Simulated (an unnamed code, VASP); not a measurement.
Mg13Zn3O16: PBEsol and HSE06

The system is a periodic cell of composition Mg13Zn3O16. A run at the HSE06 level (64 atoms, 1×1×1 k mesh) finished in 2.9 min in the unnamed code, on 7 threads of an Arm Neoverse V2.

Cell: 64 atoms, space group P1, edges of 8.449 Å, angles of 90°, 9.42 Å³ per atom. Single point with forces, populations and analysis of states, computed with the unnamed code. Settings: plane waves to 420 eV with PAW; a 1×1×1 k mesh; no spin polarisation. HSE06 took 2.9 min on 7 threads of an Arm Neoverse V2. Result: gap 5.05 eV, largest force 0.085 eV/Å.

The cell is the same as above. Single point with forces and stress, run with VASP 6.6.1. Settings: plane waves to 520 eV with PAW (Mg, O, Zn); a 1×1×1 shifted k mesh; no spin polarisation; symmetry off; PBEsol. Result: gap 4.24 eV, pressure −0.2 GPa, largest force 0.083 eV/Å.

Times are wall-clock times, each measured once on a shared host, where other jobs can slow it. The unnamed code was a development build of December 2026, and later builds may differ in speed. Gaps are read on the k mesh, which can miss the band edges. The 1×1×1 mesh is coarse, and a denser one would cost more. Results belong to these settings; their convergence is not shown here.
